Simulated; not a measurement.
# The cost of calculations on YAl15O23

The system is a supercell of composition YAl15O23 with a charge of +2 per cell. A run at the HSE06 level (39 atoms, 1×1×1 shifted k mesh) needed 18 s, on 8 threads of an Intel Xeon Platinum 8259CL (Cascade Lake). Every run below took under a minute.

Cell: 39 atoms, edges of 5.181, 10.361 and 10.361 Å, angles of 55.3°, 8.98 Å³ per atom. Single points with forces, computed with an electronic-structure code. Settings: no spin polarisation. Each run used 8 threads of an Intel Xeon Platinum 8259CL (Cascade Lake).

| Method | Basis | k mesh | Gap (eV) | Largest force (eV/Å) | Wall time |
| --- | --- | --- | --- | --- | --- |
| LDA | PAW (an earlier set), 420 eV | 1×1×1 shifted | 3.62 | 0.251 | 2.0 s |
| PBE | PAW (an earlier set), 420 eV | 2×2×2 shifted | 3.73 | 0.036 | 3.6 s |
| r²SCAN | PAW (an earlier set), 500 eV | 1×1×1 shifted | 4.33 | 0.233 | 4.3 s |
| HSE06 | PAW (an earlier set), 420 eV | 1×1×1 shifted | 5.47 | 0.339 | 18 s |

With matching settings and hardware, HSE06 took about 8.6 times as long as LDA. No ratio to LDA is drawn for r²SCAN, since the runs differ in settings. From LDA to HSE06 the gap goes from 3.62 to 5.47 eV.

The HSE06 run was launched with `dft run input.yaml --threads 8 --pin off --max-ram 18841MiB --backend cpu --events-out ev --progress --plain --runs-dir out`.

Each time is the wall time of a single run on a shared host, where other jobs can slow it. The times of the program are those of a development build of December 2026. Gaps lie between the cell's highest filled and lowest empty level on the k mesh. The 1×1×1 and 2×2×2 meshes are coarse, and a denser one would cost more. The results hold for the settings shown, and need not be converged.
